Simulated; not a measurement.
# The cost of calculations on CH4AlBO

CH4AlBO has 8 atoms, and is taken here as neutral and with spin multiplicity 1. A run at the CCSD(T)/def2-TZVPP level (191 basis functions) finished in 49 s, on 2 threads of an Arm Neoverse V2. Every run below took under a minute.

Neighbour distances include: Al–C 2.01 Å, B–O 1.37 Å, B–C 1.53 Å, O–H 0.96 Å. Single points, run with an electronic-structure code. Settings: def2-TZVPP (191 functions). Each one ran with 2 threads of an Arm Neoverse V2.

| Method | Energy (hartree) | Correlation energy (hartree) | HOMO–LUMO gap (eV) | Wall time | Notes |
| --- | --- | --- | --- | --- | --- |
| PBE-D4 | −382.79625 | – | – | 2.3 s |  |
| r²SCAN-D4 | −382.99523 | – | – | 4.9 s |  |
| B3LYP-D4 | −383.14918 | – | – | 3.2 s |  |
| PBE0-D4 | −382.82945 | – | 4.24 | 3.2 s |  |
| ωB97M-V | −383.03667 | – | – | 11 s |  |
| CCSD(T) | −382.38459 | −0.62726 | – | 49 s | 8 frozen orbitals |

With matching settings and hardware, r²SCAN-D4 took about 2.1 times as long as PBE-D4, ωB97M-V about 4.6 times and CCSD(T) about 21 times.

The CCSD(T) run was launched with `dft run in.yaml --threads 2 --pin off --events-out ev --progress --plain --max-ram 4352MiB`.

Times are wall-clock times, each measured once on a shared host, where other jobs can slow it. The times of the program are those of a development build of December 2026. Unless noted, its times include a search for a lower state from other starts. The results hold for the settings shown, and need not be converged.
